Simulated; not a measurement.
# C4H9NSe: results and run times by method

C4H9NSe (SMILES C=CC([SeH])CN) has 15 atoms, and is taken here as neutral and with spin multiplicity 1. A run at the r²SCAN-D4/def2-SVP level (147 basis functions) finished in 2.4 s, on 4 threads of an Arm Neoverse V1.

Neighbour distances include: C–Se 2.01 Å, C–N 1.45 Å, C–C 1.32 to 1.52 Å, Se–H 1.45 Å. Single points, run with an electronic-structure code. Each run used 4 threads of an Arm Neoverse V1.

| Method | Basis | Energy (hartree) | Wall time | Notes |
| --- | --- | --- | --- | --- |
| r²SCAN-D4 | def2-SVP (147 functions) | −2613.52487 | 2.4 s | no search from other starts |
| HF | STO-3G (52 functions) | −2582.09239 | 0.24 s |  |

No cost ratio is given, since the runs differ in settings.

The r²SCAN-D4/def2-SVP run was launched with `dft run input.yaml --threads 4 --pin off --max-ram 7830MiB --events-out events.jsonl --progress --plain --runs-dir runs`.

Times are wall-clock times, each measured once on a host shared with other jobs, which makes it rough. The times of the program are those of a development build of December 2026. Unless noted, its times include a search for a lower state from other starts. The results hold for the settings shown, and need not be converged.
